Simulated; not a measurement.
# The cost of calculations on CH3FSeSn

CH3FSeSn (SMILES FC[Se]#[SnH]) has 7 atoms, and is taken here as neutral and with spin multiplicity 1. A run at the r²SCAN-D4/def2-SVP level (101 basis functions) finished in 1.7 s, on 2 threads of an Arm Neoverse V2. Every run below took under ten seconds.

Neighbour distances include: Sn–Se 2.53 Å, C–Se 1.99 Å, C–F 1.37 Å, Sn–H 1.81 Å. Single points, computed with an electronic-structure code. Hardware for each run: 2 threads of an Arm Neoverse V2.
- r²SCAN-D4 (def2-SVP, 101 functions; no search from other starts; core potential): 1.7 s; energy −2755.21790 hartree
- HF (STO-3G, 58 functions): 0.46 s; energy −8474.03766 hartree

No ratio is drawn from the two times, since the runs differ in settings.

The r²SCAN-D4/def2-SVP run was launched with `dft run input.yaml --threads 2 --pin off --max-ram 4350MiB --events-out events.jsonl --progress --plain --runs-dir runs`.

Each time is the wall time of a single run on a shared host, where other jobs can slow it. The program was a development build of December 2026, and later builds may differ in speed. Unless noted, its times include a search for a lower state from other starts. The results hold for the settings shown, and need not be converged.
